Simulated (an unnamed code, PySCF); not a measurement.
# Timings for TiH2O2F2: LDA, CCSD(T) and more

TiH2O2F2 (SMILES [OH][Ti]([OH])([F])[F]) has 7 atoms, and is taken here as neutral and with spin multiplicity 1. A run at the CCSD(T)/def2-QZVPP level (381 basis functions) needed 38 s in the unnamed code, on one NVIDIA H100 GPU and 2 threads of an AMD EPYC 7R13 (Zen 3).

Neighbour distances: Ti–F 1.76 Å, Ti–O 1.78 Å, O–H 0.96 Å. Single points, computed with the unnamed code.

| Method | Basis | Energy (hartree) | Correlation energy (hartree) | HOMO–LUMO gap (eV) | Dipole (D) | Wall time | Hardware | Notes |
| --- | --- | --- | --- | --- | --- | --- | --- | --- |
| LDA | def2-TZVPP (216 functions) | −1196.88611 | – | 5.02 | – | 3.6 s | 2 threads, AMD EPYC 7R13 (Zen 3) |  |
| revPBE-D4 | def2-TZVPP (216 functions) | −1201.04691 | – | 5.08 | – | 3.5 s | 2 threads, AMD EPYC 7R13 (Zen 3) |  |
| B97M-V | def2-TZVPP (216 functions) | −1200.90745 | – | 5.60 | – | 10 s | 2 threads, AMD EPYC 7R13 (Zen 3) |  |
| r²SCAN-D4 | def2-TZVPP (216 functions) | −1201.07082 | – | 5.53 | 0.62 | 5.5 s | 2 threads, AMD EPYC 7R13 (Zen 3) | also forces |
| HSE06-D4 | def2-TZVPP (216 functions) | −1200.66079 | – | 7.01 | – | 3.9 s | 2 threads, AMD EPYC 7R13 (Zen 3) |  |
| PBE0-D4 | def2-TZVPP (216 functions) | −1200.68372 | – | 7.81 | – | 3.6 s | 2 threads, AMD EPYC 7R13 (Zen 3) |  |
| r²SCAN0-D4 | def2-TZVPP (216 functions) | −1200.97009 | – | 8.16 | – | 5.5 s | 2 threads, AMD EPYC 7R13 (Zen 3) |  |
| B2PLYP | def2-TZVPP (216 functions) | −1200.87934 | – | – | – | 8.0 s | 2 threads, AMD EPYC 7R13 (Zen 3) | 9 frozen orbitals |
| RPA@PBE | def2-TZVPP (216 functions) | −1200.59923 | −2.14245 | – | – | 8.0 s | 2 threads, AMD EPYC 7R13 (Zen 3) | 9 frozen orbitals |
| CCSD(T) | def2-TZVPP (216 functions) | −1200.05833 | −1.47318 | – | – | 8.0 s | 1 × NVIDIA H100 + 2 threads, AMD EPYC 7R13 (Zen 3) | 9 frozen orbitals |
| CCSD(T) | def2-QZVPP (381 functions) | −1200.21244 | −1.59579 | – | – | 38 s | 1 × NVIDIA H100 + 2 threads, AMD EPYC 7R13 (Zen 3) | 9 frozen orbitals |

No ratio to LDA/def2-TZVPP is drawn for the higher levels, because of different hardware or settings or possibly different loads on the hosts. A busy host probably lengthened several of these runs.

Neighbour distances: Ti–F 1.76 Å, Ti–O 1.78 Å, O–H 0.96 Å. Single points, computed with PySCF 2.14.0. Each run used 1 thread of an Intel Xeon at 2.5 GHz (Skylake/Cascade Lake).

| Method | Basis | Energy (hartree) | Correlation energy (hartree) | HOMO–LUMO gap (eV) | Dipole (D) | Notes |
| --- | --- | --- | --- | --- | --- | --- |
| HF | def2-SVP (97 functions) | −1198.00697 | – | 15.88 | 0.58 | also forces |
| PBE0 | def2-SVP (97 functions) | −1200.12317 | – | 7.60 | 0.55 | also forces |
| MP2 | def2-TZVP (181 functions) | −1199.94778 | −1.37134 | – | – | 9 frozen orbitals; also forces |
| CCSD | 6-31G** (100 functions) | −1199.39109 | −1.04508 | – | – | 9 frozen orbitals |

The CCSD(T)/def2-QZVPP run was launched with `dft run in.yaml --threads 2 --pin off --events-out ev --progress --plain --max-ram 22528MiB --backend cuda --devices 0, --max-vram 18GiB`.

Times are wall-clock times, each measured once on a shared host, where other jobs can slow it. Other jobs may have used the GPU too. The unnamed code was a development build of December 2026, and later builds may differ in speed. Unless noted, its times include a search for a lower state from other starts. Results belong to these settings; their convergence is not shown here.
